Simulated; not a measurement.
CFS2: results and run times by method

CFS2 (SMILES F[S+]1[C-]=[S+]1) has 4 atoms, and is taken here with a charge of +1 and with spin multiplicity 1. A run at the r²SCAN-D4/def2-SVP level (64 basis functions) finished in 0.76 s, on 1 thread of an Intel Xeon 6975P-C (Granite Rapids).

Neighbour distances: S–S 2.08 Å, S–F 1.60 Å, C–S 1.64 to 1.80 Å. Single points, computed with an electronic-structure code. Each run used 1 thread of an Intel Xeon 6975P-C (Granite Rapids).

Method     Basis                    Energy (hartree)  Wall time  Notes
r²SCAN-D4  def2-SVP (64 functions)  −933.36583        0.76 s     no search from other starts
HF         STO-3G (28 functions)    −921.37776        0.10 s

No cost ratio is given, since the runs differ in settings.

The r²SCAN-D4/def2-SVP run was launched with:
    dft run input.yaml --threads 1 --pin off --max-ram 2610MiB --events-out events.jsonl --progress --plain --runs-dir runs

Each time is the wall time of a single run on a shared host, where other jobs can slow it. The program was a development build of December 2026, and later builds may differ in speed. Unless noted, its times include a search for a lower state from other starts. Results belong to these settings; their convergence is not shown here.
